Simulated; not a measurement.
# ZnAsH5O at 12 levels of theory: results, times and hardware

ZnAsH5O has 8 atoms, and is taken here as neutral and with spin multiplicity 1. A run at the CCSD(T)/def2-TZVPP level (213 basis functions) needed 64 s, on 8 threads of an Arm Neoverse V1. Every run below took under five minutes.

Neighbour distances include: Zn–As 2.36 Å, Zn–O 1.79 Å, As–H 1.53 Å, O–H 0.96 Å. No bond of normal length joins ZnAsH3O and H2, which come within 2.56 Å. The geometry need not be a minimum. Single points, run with an electronic-structure code. Each one ran with 8 threads of an Arm Neoverse V1.

| Method | Basis | Energy (hartree) | Correlation energy (hartree) | HOMO–LUMO gap (eV) | Wall time | Notes |
| --- | --- | --- | --- | --- | --- | --- |
| BLYP-D4 | def2-TZVPP (213 functions) | −4093.66862 | – | – | 1.1 s |  |
| PBE-D4 | def2-TZVPP (213 functions) | −4092.85676 | – | – | 1.1 s |  |
| B97M-V | def2-TZVPP (213 functions) | −4092.74759 | – | – | 5.5 s |  |
| r²SCAN-D4 | def2-TZVPP (213 functions) | −4093.48321 | – | – | 2.4 s |  |
| HF | STO-3G (46 functions) | −4043.21542 | – | – | 0.50 s |  |
| B3LYP-D4 | def2-TZVPP (213 functions) | −4093.65327 | – | – | 1.4 s |  |
| PBE0-D4 | def2-TZVPP (213 functions) | −4092.93893 | – | 6.61 | 1.6 s |  |
| ωB97M-V | def2-TZVPP (213 functions) | −4093.27841 | – | – | 4.5 s |  |
| PBE-QIDH | def2-TZVPP (213 functions) | −4092.35746 | – | – | 2.7 s | 19 frozen orbitals |
| MP2 | def2-QZVPP (396 functions) | −4091.30508 | −1.40455 | – | 8.5 s | 19 frozen orbitals |
| RPA@PBE | def2-TZVPP (213 functions) | −4091.24917 | −1.51818 | – | 2.5 s | 19 frozen orbitals |
| CCSD(T) | def2-TZVPP (213 functions) | −4090.87513 | −1.06717 | – | 64 s | 19 frozen orbitals |

With matching settings and hardware, PBE-QIDH/def2-TZVPP took about 2.5 times as long as PBE-D4/def2-TZVPP, RPA@PBE/def2-TZVPP about 2.2 times and CCSD(T)/def2-TZVPP about 58 times. No ratio to PBE-D4/def2-TZVPP is drawn for MP2/def2-QZVPP, since the runs differ in settings.

The CCSD(T)/def2-TZVPP run was launched with `dft run in.yaml --threads 8 --pin off --events-out ev --progress --plain --max-ram 19148MiB`.

Each time is the wall time of a single run on a shared host, where other jobs can slow it. The program was a development build of December 2026, and later builds may differ in speed. Unless noted, its times include a search for a lower state from other starts. Results belong to these settings; their convergence is not shown here.
